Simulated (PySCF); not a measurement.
# C5H9F3 at 2 levels of theory: results, times and hardware

C5H9F3 (SMILES CC(F)C(F)C(C)F) has 17 atoms, and is taken here as neutral and with spin multiplicity 1. An NMR calculation at the PBE0/pcSseg-1 level (181 basis functions) finished in 17 s in PySCF, on 1 thread of an Arm Neoverse V2. Every run below took under a minute.

Neighbour distances: C–F 1.38 Å, C–C 1.52 to 1.54 Å, C–H 1.09 to 1.10 Å. NMR calculations, run with PySCF 2.14.0 (with in-house routines). Settings: density fitting. Each run used 1 thread of an Arm Neoverse V2.
- B97-D (cc-pVDZ, 157 functions): 22 s; mean C shielding 129.0 ppm, mean H shielding 29.28 ppm, HOMO–LUMO gap 8.15 eV
- PBE0 (pcSseg-1, 181 functions): 17 s; mean C shielding 120.9 ppm, mean H shielding 29.03 ppm, HOMO–LUMO gap 10.39 eV

No ratio is drawn from the two times, since the runs differ in settings.

Times are wall-clock times, each measured once on a shared host, where other jobs can slow it. The results hold for the settings shown, and need not be converged.
